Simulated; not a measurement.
# What HF and r²SCAN cost for CH3AlBFO

CH3AlBFO (SMILES [F][AlH-]1[CH]2B[O+]21) has 8 atoms, and is taken here as neutral and with spin multiplicity 1. A run at the r²SCAN-D4/def2-SVP level (89 basis functions) took 2.4 s, on 1 thread of an Intel Xeon Platinum 8259CL (Cascade Lake).

Neighbour distances include: Al–F 1.65 Å, Al–O 1.85 Å, Al–C 1.99 Å, C–O 1.64 Å. Single points, computed with an electronic-structure code. Each one ran with 1 thread of an Intel Xeon Platinum 8259CL (Cascade Lake).
- r²SCAN-D4 (def2-SVP, 89 functions; no search from other starts): 2.4 s; energy −481.89636 hartree, HOMO–LUMO gap 5.54 eV
- HF (STO-3G, 32 functions): 0.30 s; energy −474.44525 hartree

No ratio is drawn from the two times, since the runs differ in settings.

The r²SCAN-D4/def2-SVP run was launched with `dft run input.yaml --threads 1 --pin off --max-ram 2610MiB --events-out events.jsonl --progress --plain --runs-dir runs`.

Each time is the wall time of a single run on a host shared with other jobs, which makes it rough. The times of the program are those of a development build of December 2026. Unless noted, its times include a search for a lower state from other starts. The results hold for the settings shown, and need not be converged.
